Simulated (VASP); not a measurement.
# What PBE and r²SCAN cost for Sc2F3

The system is a crystal of composition Sc2F3. A run at the r²SCAN level (10 atoms, 8×8×4 k mesh) finished in 29 min in VASP, with 1 MPI rank on an AMD EPYC (Zen 5).

Cell: 10 atoms, space group P4_2/n, edges of 3.811, 3.811 and 10.565 Å, angles of 90°, 15.35 Å³ per atom. Single points with forces and stress, run with VASP 6.6.1. Settings: an 8×8×4 k mesh; no spin polarisation. Each run used 1 MPI rank on an AMD EPYC (Zen 5).
- PBE (plane waves to 600 eV with PAW (F, Sc_sv)): 7.5 min; no gap, pressure 0.2 GPa, largest force 0.054 eV/Å
- r²SCAN (plane waves to 660 eV with PAW (F, Sc_sv); also fields on a grid): 29 min; no gap, pressure −1.9 GPa, largest force 0.047 eV/Å

No cost ratio is given, since the runs differ in settings. The time of r²SCAN includes a first step with PBE, which took 7.9 min.

Each step of the r²SCAN run was launched with `mpirun -np 1 vasp_std > vasp.out`.

Each time is the wall time of a single run on a shared host, where other jobs can slow it. The results hold for the settings shown, and need not be converged.
